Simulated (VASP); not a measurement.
# What PBE and r²SCAN cost for LuFe2Al2N2O4

The system is an interface cell of composition LuFe2Al2N2O4. A run at the r²SCAN level (11 atoms, 7×6×2 k mesh) finished in 1.9 h in VASP, with 1 MPI rank on an Intel Xeon (Emerald Rapids).

Cell: 11 atoms, edges of 3.244, 3.310 and 14.675 Å, angles of 89.2°, 92.2° and 123.3°. Single points with forces, stress and populations, run with VASP 6.6.1. Settings: spin-polarised.

| Method | Basis | k mesh | Gap (eV) | Largest force (eV/Å) | Net moment (μB) | Wall time | Hardware | Notes |
| --- | --- | --- | --- | --- | --- | --- | --- | --- |
| PBE+U | PAW (Al, Fe, Lu, N, O), 520 eV | 7×6×2 shifted | none | 6.346 | 0.88 | 25 min | 4 MPI ranks, Intel Xeon Platinum 8488C (Sapphire Rapids) | U = 3.76 eV on Fe |
| r²SCAN | PAW (Al, Fe, Lu, N, O), 580 eV | 7×6×2 | none | 6.716 | 1.05 | 1.9 h | 1 MPI rank, Intel Xeon (Emerald Rapids) |  |

No ratio is drawn from the two times, since the runs differ in hardware and settings. The forces show that the atoms are well away from equilibrium. The time of r²SCAN includes a first step with PBE, which took 39 min.

Each step of the r²SCAN run was launched with `mpirun -np 1 vasp_std > vasp.out`.

Times are wall-clock times, each measured once on a shared host, where other jobs can slow it. The results hold for the settings shown, and need not be converged.
